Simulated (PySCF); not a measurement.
# Timings for C8H10N2: ωB97X and PBE0

C8H10N2 (SMILES CC(C)(C)C(C#N)=CC#N) has 20 atoms, and is taken here as neutral and with spin multiplicity 1. An NMR calculation at the PBE0/pcSseg-1 level (220 basis functions) took 35 s in PySCF, on 1 thread of an AMD EPYC 7B13 (Zen 3). Every run below took under a minute.

Neighbour distances: C–N 1.15 Å, C–C 1.35 to 1.53 Å, C–H 1.08 to 1.09 Å. NMR calculation, computed with PySCF 2.14.0 (with in-house routines). Settings: pcSseg-1 (220 functions); density fitting. PBE0 took 35 s on 1 thread of an AMD EPYC 7B13 (Zen 3). Result: mean C shielding 105.1 ppm, mean H shielding 29.96 ppm, HOMO–LUMO gap 5.55 eV.

Another geometry was used too. Neighbour distances: C–N 1.15 Å, C–C 1.35 to 1.54 Å, C–H 1.09 Å. Single point, run with PySCF 2.14.0 (with in-house routines). Settings: def2-SVP (190 functions); density fitting; continuum solvent, cyclohexane. ωB97X took 18 s on 1 thread of an AMD EPYC 7B13 (Zen 3). Result: energy −419.90723 hartree, HOMO–LUMO gap 9.83 eV, dipole 1.68 D.

Times are wall-clock times, each measured once on a shared host, where other jobs can slow it. The results hold for the settings shown, and need not be converged.
